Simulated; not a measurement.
The cost of calculations on CCuIO

CCuIO has 4 atoms, and is taken here as neutral and with spin multiplicity 1. A run at the CCSD(T)/def2-TZVPP level (176 basis functions) finished in 44 s, on 4 threads of an AMD EPYC 7B13 (Zen 3), building on an earlier run. Every run below took under five minutes.

Neighbour distances: Cu–I 2.39 Å, Cu–C 1.83 Å, C–O 1.13 Å. Single points, run with an electronic-structure code. Settings: no search from other starts; core potential; started from an earlier run. Each one ran with 4 threads of an AMD EPYC 7B13 (Zen 3).

Method        Basis                       Energy (hartree)  Correlation energy (hartree)  HOMO–LUMO gap (eV)  Dipole (D)  Wall time  Notes
PBE-D4        def2-TZVP (157 functions)   −2051.32636       –                             2.57                3.68        1.3 s      also forces
r²SCAN-D4     def2-TZVP (157 functions)   −2051.74583       –                             2.91                –           2.2 s
HF            def2-TZVP (157 functions)   −2048.44991       –                             10.02               –           1.7 s
B3LYP-D4      def2-TZVP (157 functions)   −2051.84178       –                             3.86                –           1.7 s
CAM-B3LYP-D4  def2-TZVP (157 functions)   −2051.75845       –                             6.55                –           2.1 s
PBE0-D4       def2-TZVP (157 functions)   −2051.33443       –                             4.30                –           1.7 s
B2PLYP        def2-TZVP (157 functions)   −2051.15501       –                             –                   –           2.9 s      15 frozen orbitals
MP2           def2-TZVP (157 functions)   −2049.76702       −1.31708                      –                   –           1.9 s      15 frozen orbitals
RPA@PBE       def2-TZVP (157 functions)   −2050.07460       −1.71589                      –                   –           2.9 s      15 frozen orbitals
CCSD(T)       def2-TZVPP (176 functions)  −2049.78929       −1.33828                      –                   –           44 s       15 frozen orbitals

No ratio to PBE-D4/def2-TZVP is drawn for the higher levels, since the runs differ in settings.

Neighbour distances at the start: Cu–I 2.40 Å, Cu–C 1.80 Å, C–O 1.15 Å. Geometry optimisations, computed with an electronic-structure code. Settings: core potential.

Method     Basis                       Energy (hartree)  Dipole (D)  Wall time  Hardware                                                 Notes
LDA        def2-SVP (85 functions)     −2047.24900       3.22        18 s       2 threads, Intel Xeon at 2.5 GHz (Skylake/Cascade Lake)
r²SCAN-D4  def2-TZVPP (176 functions)  −2051.74805       3.61        55 s       4 threads, Intel Xeon at 2.5 GHz (Skylake/Cascade Lake)
PBE0-D4    def2-TZVPP (176 functions)  −2051.33608       4.63        67 s       4 threads, Intel Xeon at 2.5 GHz (Skylake/Cascade Lake)
B2PLYP     def2-TZVPP (176 functions)  −2051.17979       –           3.3 min    4 threads, Intel Xeon at 2.5 GHz (Skylake/Cascade Lake)  15 frozen orbitals

No ratio to LDA/def2-SVP is drawn for r²SCAN-D4/def2-TZVPP, PBE0-D4/def2-TZVPP or B2PLYP/def2-TZVPP, since the runs differ in hardware and settings.

The CCSD(T)/def2-TZVPP run was launched with:
    dft run in.yaml --threads 4 --pin off --events-out ev --progress --plain --max-ram 3916MiB

Times are wall-clock times, each measured once on a host shared with other jobs, which makes it rough. The program was a development build of December 2026, and later builds may differ in speed. Unless noted, its times include a search for a lower state from other starts. The results hold for the settings shown, and need not be converged.
